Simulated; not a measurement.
# What PBE and CCSD(T) cost for Mg2H

Mg2H has 3 atoms, and is taken here as neutral and with spin multiplicity 2. A run at the CCSD(T)/def2-QZVPP level (156 basis functions) needed 7.0 s, on 4 threads of an Arm Neoverse V2. Every run below took under a minute.

Neighbour distances: Mg–Mg 3.05 Å, Mg–H 1.74 Å. The geometry need not be a minimum. Single points, run with an electronic-structure code.

| Method | Basis | Energy (hartree) | Correlation energy (hartree) | Wall time | Hardware | Notes |
| --- | --- | --- | --- | --- | --- | --- |
| LDA | cc-pVDZ (41 functions) | −398.78783 | – | 1.2 s | 1 thread, Arm Neoverse V1 | unrestricted |
| PBE | cc-pVDZ (41 functions) | −400.45068 | – | 2.2 s | 1 thread, Arm Neoverse V1 | unrestricted |
| r²SCAN | cc-pVDZ (41 functions) | −400.64368 | – | 4.2 s | 1 thread, Arm Neoverse V1 | unrestricted |
| HF | cc-pVDZ (41 functions) | −399.76474 | – | 0.39 s | 1 thread, Arm Neoverse V1 | unrestricted |
| B3LYP | cc-pVDZ (41 functions) | −400.74681 | – | 2.2 s | 1 thread, Arm Neoverse V1 | unrestricted |
| PBE0 | cc-pVDZ (41 functions) | −400.49082 | – | 2.6 s | 1 thread, Arm Neoverse V1 | unrestricted |
| ωB97M-V | cc-pVDZ (41 functions) | −400.66789 | – | 13 s | 1 thread, Arm Neoverse V1 | unrestricted |
| B2PLYP | cc-pVDZ (41 functions) | −400.46826 | – | 2.2 s | 1 thread, Arm Neoverse V1 | 10 frozen orbitals; unrestricted |
| MP2 | cc-pVDZ (41 functions) | −399.81402 | −0.04927 | 0.48 s | 1 thread, Arm Neoverse V1 | 10 frozen orbitals; unrestricted |
| RPA@PBE | cc-pVDZ (41 functions) | −399.89657 | −0.14454 | 6.0 s | 1 thread, Arm Neoverse V1 | 10 frozen orbitals; unrestricted |
| SC-NEVPT2(3,3) | cc-pVDZ (41 functions) | −399.81451 | – | 0.81 s | 1 thread, Arm Neoverse V1 | frozen core; restricted open-shell |
| CCSD(T) | cc-pVDZ (41 functions) | −399.83689 | −0.07215 | 2.1 s | 1 thread, Arm Neoverse V1 | 10 frozen orbitals; unrestricted |
| CCSD(T) | def2-QZVPP (156 functions) | −399.86286 | −0.08290 | 7.0 s | 4 threads, Arm Neoverse V2 | 10 frozen orbitals; unrestricted |
| CCSDT(Q) | cc-pVDZ (41 functions) | −399.83754 | −0.07280 | 4.7 s | 1 thread, Arm Neoverse V1 | 10 frozen orbitals; unrestricted |
| full CI | cc-pVDZ (41 functions) | −399.83755 | – | 6.5 s | 1 thread, Arm Neoverse V1 | 10 frozen orbitals; restricted open-shell |

No ratio to PBE/cc-pVDZ is drawn for the higher levels, because of different hardware or settings or searches for a lower state. CCSDT(Q)/cc-pVDZ lies 0.65 millihartree below CCSD(T)/cc-pVDZ.

The CCSD(T)/def2-QZVPP run was launched with `dft run in.yaml --threads 4 --pin off --events-out ev --progress --plain --max-ram 9574MiB`.

Times are wall-clock times, each measured once on a shared host, where other jobs can slow it. The times of the program are those of a development build of December 2026. Unless noted, its times include a search for a lower state from other starts. The results hold for the settings shown, and need not be converged.
